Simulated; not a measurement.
Zn4Ge3SiP8: results and run times by method

The system is a periodic cell of composition Zn4Ge3SiP8. A run at the HSE06 level (64 atoms, 1×1×1 k mesh) needed 8.3 min, on 7 threads of an Arm Neoverse V2. Every run below took under ten minutes.

Starting cell: 64 atoms, space group P1, edges of 10.812, 10.812 and 10.643 Å, angles of 90°, 19.44 Å³ per atom. Relaxation of the atoms and part of the cell, computed with an electronic-structure code. Further output: populations. Settings: plane waves to 420 eV with PAW; a 1×1×1 shifted k mesh; no spin polarisation; symmetry off. PBEsol took 3.8 min on 7 threads of an Arm Neoverse V2. Result: relaxed volume 19.44 Å³/atom, gap 1.62 eV.

Another cell: 64 atoms, space group P1, edges of 10.812, 10.814 and 10.640 Å, angles of 90°, 19.44 Å³ per atom. Single point with forces, populations and analysis of states, run with an electronic-structure code. Settings: plane waves to 420 eV with PAW; a 1×1×1 k mesh; no spin polarisation. HSE06 took 8.3 min on 7 threads of an Arm Neoverse V2. Result: gap 1.94 eV, largest force 0.541 eV/Å.

The forces show that the atoms are well away from equilibrium.

The HSE06 run was launched with:
    dft run in.yaml --threads 7 --pin off --max-ram 26600MiB --runs-dir r --events-out ev --progress --plain

Each time is the wall time of a single run on a shared host, where other jobs can slow it. The times of the program are those of a development build of December 2026. Gaps are read on the k mesh, which can miss the band edges. Results belong to these settings; their convergence is not shown here.
